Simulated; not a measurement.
# How long does CCSD(T) take for C4H3BrFN?

C4H3BrFN (SMILES Fc1c[nH]c(Br)c1) has 10 atoms, and is taken here as neutral and with spin multiplicity 1. A run at the CCSD(T)/def2-SVP level (131 basis functions) finished in 25 s, on 4 threads of an Arm Neoverse V1. Every run below took under a minute.

Neighbour distances include: C–Br 1.87 Å, C–F 1.33 Å, C–N 1.37 to 1.38 Å, C–C 1.38 to 1.42 Å. Single points, computed with an electronic-structure code. Each run used 4 threads of an Arm Neoverse V1.

| Method | Basis | Energy (hartree) | Correlation energy (hartree) | Wall time | Notes |
| --- | --- | --- | --- | --- | --- |
| MP2 | def2-TZVPP (276 functions) | −2880.96009 | −1.35545 | 7.2 s | 15 frozen orbitals |
| CCSD(T) | def2-SVP (131 functions) | −2880.09087 | −1.15827 | 25 s | 15 frozen orbitals |

No ratio is drawn from the two times, since the runs differ in settings.

Another geometry was used too. Neighbour distances include: C–Br 1.87 Å, C–F 1.34 Å, C–N 1.36 Å, C–C 1.37 to 1.41 Å. Single point, computed with an electronic-structure code. Settings: def2-SVP (131 functions); no search from other starts. r²SCAN-D4 took 2.9 s on 2 threads of an Arm Neoverse V2. Result: energy −2882.24753 hartree, HOMO–LUMO gap 4.75 eV.

The CCSD(T)/def2-SVP run was launched with `dft run input.yaml --threads 4 --pin off --max-ram 7830MiB --events-out events.jsonl --progress --plain --runs-dir runs`.

Each time is the wall time of a single run on a host shared with other jobs, which makes it rough. The program was a development build of December 2026, and later builds may differ in speed. Unless noted, its times include a search for a lower state from other starts. Results belong to these settings; their convergence is not shown here.
